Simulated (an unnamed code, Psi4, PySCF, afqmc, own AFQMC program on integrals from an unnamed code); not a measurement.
# CH3Al at 17 levels of theory: results, times and hardware

CH3Al has 5 atoms, and is taken here as neutral and with spin multiplicity 1. A run at the CCSDT(Q)/cc-pVTZ level (106 basis functions) finished in 3.9 s in the unnamed code, on one NVIDIA H100 GPU and 1 thread of an AMD EPYC 7R13 (Zen 3).

Neighbour distances: Al–C 1.99 Å, C–H 1.10 Å. The geometry need not be a minimum. Single points, run with the unnamed code.

| Method | Basis | Energy (hartree) | Correlation energy (hartree) | Wall time | Hardware | Notes |
| --- | --- | --- | --- | --- | --- | --- |
| BLYP | cc-pVTZ (106 functions) | −282.31004 | – | 1.9 s | 1 thread, AMD EPYC 7R13 (Zen 3) | unrestricted |
| PBE | cc-pVTZ (106 functions) | −282.13041 | – | 1.5 s | 1 thread, AMD EPYC 7R13 (Zen 3) | unrestricted |
| r²SCAN | cc-pVTZ (106 functions) | −282.26862 | – | 4.0 s | 1 thread, AMD EPYC 7R13 (Zen 3) | unrestricted |
| HF | cc-pVTZ (106 functions) | −281.52559 | – | 6.0 s | 1 thread, AMD EPYC 7R13 (Zen 3) | unrestricted |
| B3LYP | cc-pVTZ (106 functions) | −282.35620 | – | 1.8 s | 1 thread, AMD EPYC 7R13 (Zen 3) | unrestricted |
| PBE0 | cc-pVTZ (106 functions) | −282.16097 | – | 1.9 s | 1 thread, AMD EPYC 7R13 (Zen 3) | unrestricted |
| ωB97M-V | cc-pVTZ (106 functions) | −282.28771 | – | 5.5 s | 1 thread, AMD EPYC 7R13 (Zen 3) | unrestricted |
| B2PLYP | cc-pVTZ (106 functions) | −282.17287 | – | 3.2 s | 1 thread, AMD EPYC 7R13 (Zen 3) | 6 frozen orbitals; unrestricted |
| RPA@PBE | cc-pVTZ (106 functions) | −281.95188 | −0.44255 | 3.2 s | 1 thread, AMD EPYC 7R13 (Zen 3) | 6 frozen orbitals; unrestricted |
| SC-NEVPT2(2,2) | cc-pVDZ (47 functions) | −281.70133 | – | 0.76 s | 1 thread, AMD EPYC 7R13 (Zen 3) | frozen core |
| CCSD(T) | cc-pVTZ (106 functions) | −281.80359 | −0.27824 | 12 s | 1 thread, AMD EPYC 7R13 (Zen 3) | 6 frozen orbitals; also forces |
| CCSD(T) | def2-QZVPP (217 functions) | −281.82155 | −0.29040 | 2.3 s | 1 × NVIDIA H100 + 1 thread, AMD EPYC 7R13 (Zen 3) | 6 frozen orbitals |
| CCSDT(Q) | cc-pVTZ (106 functions) | −281.80462 | −0.27926 | 3.9 s | 1 × NVIDIA H100 + 1 thread, AMD EPYC 7R13 (Zen 3) | 6 frozen orbitals |
| CCSDTQ | cc-pVDZ (47 functions) | −281.74004 | −0.23698 | 8.0 s | 1 × NVIDIA H100 + 2 threads, AMD EPYC 7R13 (Zen 3) | 6 frozen orbitals |

No ratio to PBE/cc-pVTZ is drawn for the higher levels, because of different hardware or settings or searches for a lower state. CCSDT(Q)/cc-pVTZ lies 1.03 millihartree below CCSD(T)/cc-pVTZ.

Neighbour distances: Al–C 1.99 Å, C–H 1.10 Å. Single points, computed with Psi4 1.11. Settings: cc-pVTZ (106 functions).

| Method | Energy (hartree) | Correlation energy (hartree) | HOMO–LUMO gap (eV) | Dipole (D) | Hardware | Notes |
| --- | --- | --- | --- | --- | --- | --- |
| revPBE | −282.26414 | – | 2.58 | 0.84 | 1 thread, Intel Xeon Platinum 8259CL (Cascade Lake) |  |
| r²SCAN | −282.26860 | – | 2.88 | 0.89 | 1 thread, Intel Xeon Platinum 8259CL (Cascade Lake) |  |
| HF | −281.52535 | – | 8.80 | 0.88 | 1 thread, Intel Xeon Platinum 8259CL (Cascade Lake) | also forces |
| B3LYP | −282.35620 | – | 3.89 | 0.65 | 1 thread, Intel Xeon Platinum 8259CL (Cascade Lake) |  |
| B2PLYP | −282.17286 | – | – | – | 1 thread, Intel Xeon Platinum 8259CL (Cascade Lake) | 6 frozen orbitals; density fitting for correlation |
| MP2 | −281.76561 | −0.24026 | – | – | 1 thread, Intel Xeon Platinum 8259CL (Cascade Lake) | 6 frozen orbitals |
| MP3 | −281.78956 | −0.26421 | – | – | 1 thread, AMD EPYC 7R43 (Zen 3) | 6 frozen orbitals |
| CCSD(T) | −281.80359 | −0.27824 | – | – | 1 thread, Intel Xeon Platinum 8259CL (Cascade Lake) | 6 frozen orbitals |

MP2 gives 86 % of the correlation energy of CCSD(T).

Neighbour distances: Al–C 1.99 Å, C–H 1.10 Å. The geometry need not be a minimum. Single points, computed with afqmc (an in-house AFQMC program). Settings: unrestricted; 10 correlated electrons; integrals made beforehand.

| Method | Basis | Energy (hartree) | Hardware | Notes |
| --- | --- | --- | --- | --- |
| AFQMC/HF | cc-pVDZ (47 functions) | −281.74420 | 1 thread, Arm Neoverse V1 | phaseless, with the HF trial state; statistical error 2.07 millihartree |
| AFQMC/HF | cc-pVTZ (106 functions) | −281.80705 | 1 × NVIDIA H100 + 2 threads, AMD EPYC 7R13 (Zen 3) | phaseless, with the HF trial state; statistical error 0.92 millihartree |

Neighbour distances: Al–C 1.99 Å, C–H 1.10 Å. Single points, run with PySCF 2.14.0. Settings: cc-pVTZ (106 functions). Each one ran with 1 thread of an Intel Xeon at 2.7 GHz.

| Method | Energy (hartree) | Correlation energy (hartree) | HOMO–LUMO gap (eV) | Dipole (D) | Notes |
| --- | --- | --- | --- | --- | --- |
| PBE | −282.13040 | – | 2.56 | 0.81 |  |
| r²SCAN | −282.26861 | – | 2.88 | 0.89 |  |
| PBE0 | −282.16098 | – | 4.21 | 0.82 |  |
| B2PLYP | −282.17287 | – | – | – | 6 frozen orbitals |
| MP2 | −281.76561 | −0.24026 | – | – | 6 frozen orbitals; also forces |
| CCSD(T) | −281.80359 | −0.27824 | – | – | 6 frozen orbitals |

MP2 gives 86 % of the correlation energy of CCSD(T).

The CCSDT(Q)/cc-pVTZ run was launched with `dft run in.yaml --threads 1 --pin off --events-out ev --progress --plain --max-ram 16896MiB --backend cuda --devices 0, --max-vram 18GiB`.

Times are wall-clock times, each measured once on a shared host, where other jobs can slow it. Other jobs may have used the GPU too. The times of the unnamed code are those of a development build of December 2026. Unless noted, its times include a search for a lower state from other starts. Results belong to these settings; their convergence is not shown here.
